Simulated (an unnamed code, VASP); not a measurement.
ZrGeO at 2 levels of theory: results, times and hardware

The system is a crystal of composition ZrGeO. A run at the HSE06 level (6 atoms, 3×3×1 k mesh) took 3.6 min in VASP, with 1 MPI rank on an Intel Xeon Platinum 8259CL (Cascade Lake).

Starting cell: 6 atoms, space group P4/nmm, edges of 3.407, 3.407 and 7.262 Å, angles of 90°, 14.05 Å³ per atom. Relaxation of cell and atoms, computed with the unnamed code. Settings: plane waves to 500 eV with PAW; a 10×10×6 k mesh; no spin polarisation; r²SCAN. Result: relaxed volume 14.05 Å³/atom, no gap.

Another cell: 6 atoms, space group P4/nmm, edges of 3.571, 3.571 and 8.044 Å, angles of 90°, 17.09 Å³ per atom. Single point with forces and stress, computed with VASP 6.6.1. Settings: plane waves to 520 eV with PAW (Ge_d, O, Zr_sv); a 3×3×1 k mesh; no spin polarisation. HSE06 (PRECFOCK = Fast) took 3.6 min with 1 MPI rank on an Intel Xeon Platinum 8259CL (Cascade Lake). Result: gap 1.28 eV, pressure −18.9 GPa, largest force 2.819 eV/Å.

The forces show that the atoms are well away from equilibrium. The time of HSE06 includes a first step with PBE, which took 19 s.

Each step of the HSE06 run was launched with:
    mpirun -np 1 vasp_std > vasp.out

Times are wall-clock times, each measured once on a host shared with other jobs, which makes it rough. Gaps are read on the k mesh, which can miss the band edges. The 3×3×1 mesh is coarse, and a denser one would cost more. Results belong to these settings; their convergence is not shown here.
